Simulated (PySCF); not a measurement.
What r²SCAN and CCSD(T) cost for C2H2N2Se

C2H2N2Se (SMILES c1nnc[se]1) has 7 atoms, and is taken here as neutral and with spin multiplicity 1. A run at the CCSD(T)/pcseg-1 level (93 basis functions) took 70 s in PySCF, on 1 thread of an Intel Xeon at 2.7 GHz. Every run below took under five minutes.

Neighbour distances: C–Se 1.89 Å, N–N 1.32 Å, C–N 1.28 Å, C–H 1.07 Å. Single points, run with PySCF 2.14.0.

Method   Basis                    Energy (hartree)  Correlation energy (hartree)  HOMO–LUMO gap (eV)  Dipole (D)  Wall time  Hardware                                                Notes
r²SCAN   6-31G** (98 functions)   −2588.00702       –                             4.18                2.76        56 s       1 thread, Intel Xeon at 2.5 GHz (Skylake/Cascade Lake)
HF       def2-SVP (98 functions)  −2585.12876       –                             12.93               3.57        16 s       1 thread, Intel Xeon at 2.7 GHz                         also forces
B3LYP    def2-SVP (98 functions)  −2588.01760       –                             5.45                3.11        48 s       1 thread, Intel Xeon at 2.7 GHz                         also forces
PBE0     def2-SVP (98 functions)  −2587.49197       –                             5.92                3.15        48 s       1 thread, Intel Xeon at 2.7 GHz                         also forces
CCSD(T)  pcseg-1 (93 functions)   −2585.96460       −0.76263                      –                   –           70 s       1 thread, Intel Xeon at 2.7 GHz                         13 frozen orbitals

At the same numerical settings on the same kind of machine, PBE0/def2-SVP took about 3.0 times as long as HF/def2-SVP. No ratio to HF/def2-SVP is drawn for B3LYP/def2-SVP or CCSD(T)/pcseg-1, because of different settings or possibly different loads on the hosts.

The CCSD(T)/pcseg-1 run was launched with:
    OMP_NUM_THREADS=1 python run.py

Each time is the wall time of a single run on a host shared with other jobs, which makes it rough. Results belong to these settings; their convergence is not shown here.
